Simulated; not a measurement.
# How long does r²SCAN take for C6H6FNS?

C6H6FNS (SMILES N#CC1SC2(F)CC1C2) has 15 atoms, and is taken here as neutral and with spin multiplicity 1. A run at the r²SCAN-D4/def2-SVP level (160 basis functions) finished in 2.9 s, on 4 threads of an Arm Neoverse V1. Every run below took under ten seconds.

Neighbour distances include: C–S 1.85 to 1.86 Å, C–F 1.35 Å, C–N 1.14 Å, C–C 1.44 to 1.54 Å. Single points, computed with an electronic-structure code. Each run used 4 threads of an Arm Neoverse V1.

| Method | Basis | Energy (hartree) | Wall time | Notes |
| --- | --- | --- | --- | --- |
| r²SCAN-D4 | def2-SVP (160 functions) | −784.32588 | 2.9 s | no search from other starts |
| HF | STO-3G (55 functions) | −772.86315 | 0.28 s |  |

No ratio is drawn from the two times, since the runs differ in settings.

The r²SCAN-D4/def2-SVP run was launched with `dft run input.yaml --threads 4 --pin off --max-ram 7830MiB --events-out events.jsonl --progress --plain --runs-dir runs`.

Each time is the wall time of a single run on a host shared with other jobs, which makes it rough. The program was a development build of December 2026, and later builds may differ in speed. Unless noted, its times include a search for a lower state from other starts. Results belong to these settings; their convergence is not shown here.
